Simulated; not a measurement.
# What HF and r²SCAN cost for MgGaNO

MgGaNO (SMILES [N-]1[O][Mg][Ga+]1) has 4 atoms, and is taken here as neutral and with spin multiplicity 1. A run at the r²SCAN-D4/def2-SVP level (78 basis functions) needed 1.4 s, on 1 thread of an Intel Xeon 6975P-C (Granite Rapids). Every run below took under ten seconds.

Neighbour distances: Mg–Ga 2.78 Å, Ga–N 1.84 Å, Mg–O 1.83 Å, N–O 1.35 Å. Single points, run with an electronic-structure code. Each one ran with 1 thread of an Intel Xeon 6975P-C (Granite Rapids).

| Method | Basis | Energy (hartree) | Wall time | Notes |
| --- | --- | --- | --- | --- |
| r²SCAN-D4 | def2-SVP (78 functions) | −2254.27979 | 1.4 s | no search from other starts |
| HF | STO-3G (37 functions) | −2225.40082 | 0.86 s |  |

No ratio is drawn from the two times, since the runs differ in settings.

The r²SCAN-D4/def2-SVP run was launched with `dft run input.yaml --threads 1 --pin off --max-ram 2610MiB --events-out events.jsonl --progress --plain --runs-dir runs`.

Times are wall-clock times, each measured once on a shared host, where other jobs can slow it. The program was a development build of December 2026, and later builds may differ in speed. Unless noted, its times include a search for a lower state from other starts. Results belong to these settings; their convergence is not shown here.
